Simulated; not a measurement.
# What PBE and CCSD(T) cost for Mg3H4

Mg3H4 has 7 atoms, and is taken here with a charge of +1 and with spin multiplicity 2. A run at the CCSD(T)/def2-TZVPP level (152 basis functions) needed 2.3 min, on 4 threads of an Arm Neoverse V2, building on an earlier run.

Neighbour distances: Mg–Mg 2.75 to 3.41 Å, Mg–H 1.71 to 1.88 Å. Single points, computed with an electronic-structure code. Settings: unrestricted. Each run used 4 threads of an Arm Neoverse V2.
- PBE-D4 (def2-TZVP, 120 functions; no search from other starts; started from an earlier run): 1.4 s; energy −601.92058 hartree
- r²SCAN-D4 (def2-TZVP, 120 functions; no search from other starts; started from an earlier run): 3.8 s; energy −602.21590 hartree
- PBE0-D4 (def2-TZVP, 120 functions): 3.3 s; energy −601.97492 hartree
- CCSD(T) (def2-TZVPP, 152 functions; 3 frozen orbitals; no search from other starts; started from an earlier run): 2.3 min; energy −601.50864 hartree, correlation energy −0.66417 hartree

No ratio to PBE-D4/def2-TZVP is drawn for r²SCAN-D4/def2-TZVP, PBE0-D4/def2-TZVP or CCSD(T)/def2-TZVPP, because of different settings or a start from an earlier run.

The CCSD(T)/def2-TZVPP run was launched with `dft run in.yaml --threads 4 --pin off --events-out ev --progress --plain --max-ram 3916MiB`.

Each time is the wall time of a single run on a shared host, where other jobs can slow it. The times of the program are those of a development build of December 2026. Unless noted, its times include a search for a lower state from other starts. The results hold for the settings shown, and need not be converged.
